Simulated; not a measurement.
# Ca2F5 at 8 levels of theory: results, times and hardware

Ca2F5 has 7 atoms, and is taken here with a charge of −1 and with spin multiplicity 1. A run at the CCSD(T)/def2-SVPD level (169 basis functions) took 2.2 min, on 4 threads of an Arm Neoverse V1, building on an earlier run. Every run below took under five minutes.

Neighbour distances: Ca–Ca 3.37 Å, Ca–F 2.05 to 2.30 Å. Single points, computed with an electronic-structure code. Settings: no search from other starts; started from an earlier run. Each run used 4 threads of an Arm Neoverse V1.

| Method | Basis | Energy (hartree) | Correlation energy (hartree) | HOMO–LUMO gap (eV) | Wall time | Notes |
| --- | --- | --- | --- | --- | --- | --- |
| PBE-D4 | def2-TZVPD (272 functions) | −1854.26140 | – | 4.00 | 5.0 s | also forces |
| revPBE-D4 | def2-TZVPD (272 functions) | −1854.79377 | – | 3.94 | 5.5 s |  |
| r²SCAN-D4 | def2-TZVPD (272 functions) | −1854.89664 | – | 4.92 | 8.5 s |  |
| B3LYP-D4 | def2-TZVPD (272 functions) | −1855.22213 | – | 5.94 | 8.5 s |  |
| PBE0-D4 | def2-TZVPD (272 functions) | −1854.33334 | – | 6.48 | 7.0 s |  |
| PBE-QIDH | def2-TZVPD (272 functions) | −1854.08187 | – | – | 13 s | 15 frozen orbitals |
| MP2 | def2-TZVPD (272 functions) | −1853.19101 | −1.75125 | – | 8.5 s | 15 frozen orbitals |
| CCSD(T) | def2-SVPD (169 functions) | −1852.07175 | −1.37184 | – | 2.2 min | 15 frozen orbitals |

No ratio to PBE-D4/def2-TZVPD is drawn for the higher levels, since the runs differ in settings.

The CCSD(T)/def2-SVPD run was launched with `dft run in.yaml --threads 4 --pin off --events-out ev --progress --plain --max-ram 4787MiB`.

Each time is the wall time of a single run on a shared host, where other jobs can slow it. The program was a development build of December 2026, and later builds may differ in speed. The results hold for the settings shown, and need not be converged.
